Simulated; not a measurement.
# Timings for InSiNH4: ωB97X and B97

InSiNH4 has 7 atoms, and is taken here with a charge of +1 and with spin multiplicity 2. A run at the B97/def2-SVPD level (108 basis functions) took 9.5 s, on 2 threads of an Arm Neoverse V1. Every run below took under five minutes.

Neighbour distances: In–N 2.11 Å, Si–N 1.71 Å, Si–H 1.49 to 1.50 Å, N–H 1.01 Å. Single points, computed with an electronic-structure code. Settings: unrestricted; core potential. Hardware for each run: 2 threads of an Arm Neoverse V1.

| Method | Basis | Energy (hartree) | Wall time | Notes |
| --- | --- | --- | --- | --- |
| B97 | def2-SVPD (108 functions) | −536.34245 | 9.5 s | also forces |
| ωB97X | def2-mTZVPP (107 functions) | −536.54563 | 1.7 min |  |

No ratio is drawn from the two times, since the runs differ in settings.

The B97/def2-SVPD run was launched with `dft run in.yaml --threads 2 --pin off --events-out ev --progress --plain --max-ram 4352MiB`.

Each time is the wall time of a single run on a shared host, where other jobs can slow it. The program was a development build of December 2026, and later builds may differ in speed. Unless noted, its times include a search for a lower state from other starts. Results belong to these settings; their convergence is not shown here.
